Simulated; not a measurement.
# What PBE and CCSD(T) cost for Mg3Al

Mg3Al has 4 atoms, and is taken here with a charge of +1 and with spin multiplicity 1. A run at the CCSD(T)/def2-TZVPP level (138 basis functions) needed 18 s, on 4 threads of an Arm Neoverse V1, building on an earlier run. Every run below took under a minute.

Neighbour distances: Mg–Al 2.78 Å, Mg–Mg 3.02 Å. Single points, run with an electronic-structure code. Settings: no search from other starts; started from an earlier run. Each run used 4 threads of an Arm Neoverse V1.
- PBE-D4 (def2-TZVP, 133 functions): 1.1 s; energy −841.96667 hartree, HOMO–LUMO gap 2.02 eV
- r²SCAN-D4 (def2-TZVP, 133 functions): 2.6 s; energy −842.34227 hartree, HOMO–LUMO gap 2.14 eV
- PBE0-D4 (def2-TZVP, 133 functions): 1.4 s; energy −842.03457 hartree, HOMO–LUMO gap 3.26 eV
- CCSD(T) (def2-TZVPP, 138 functions; 8 frozen orbitals): 18 s; energy −841.23641 hartree, correlation energy −0.70413 hartree

No ratio to PBE-D4/def2-TZVP is drawn for r²SCAN-D4/def2-TZVP, PBE0-D4/def2-TZVP or CCSD(T)/def2-TZVPP, because of different settings or a start from an earlier run.

The CCSD(T)/def2-TZVPP run was launched with `dft run in.yaml --threads 4 --pin off --events-out ev --progress --plain --max-ram 3916MiB`.

Times are wall-clock times, each measured once on a shared host, where other jobs can slow it. The times of the program are those of a development build of December 2026. Results belong to these settings; their convergence is not shown here.
